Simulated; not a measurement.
# What PBE and r²SCAN cost for LiNH2

The system is a crystal of composition LiNH2. A run at the r²SCAN level (16 atoms, 8×5×5 k mesh) took 65 s, on 1 thread of an Arm Neoverse V1. Every run below took under five minutes.

Starting cell: 16 atoms, space group P2_12_12_1, edges of 3.650, 5.455 and 6.236 Å, angles of 90°, 7.76 Å³ per atom. Relaxation of the atoms, run with an electronic-structure code. Further output: populations and field gradients. Settings: plane waves to 420 eV with PAW; an 8×5×5 k mesh; no spin polarisation. PBE took 3.7 min on 1 thread of an Arm Neoverse V1. Result: gap 3.09 eV.

Cell: 16 atoms, space group P2_12_12_1, edges of 3.650, 5.455 and 6.236 Å, angles of 90°, 7.76 Å³ per atom. Single point with forces, stress, populations and field gradients, run with an electronic-structure code. Settings: plane waves to 500 eV with PAW; an 8×5×5 k mesh; no spin polarisation. r²SCAN took 65 s on 1 thread of an Arm Neoverse V1. Result: gap 3.59 eV, pressure −1.2 GPa, largest force 0.315 eV/Å.

The r²SCAN run was launched with `dft run input.yaml --threads 1 --pin off --max-ram 2560MiB --backend cpu --events-out ev --progress --plain --runs-dir out`.

Times are wall-clock times, each measured once on a host shared with other jobs, which makes it rough. The times of the program are those of a development build of December 2026. Gaps are read on the k mesh, which can miss the band edges. Results belong to these settings; their convergence is not shown here.
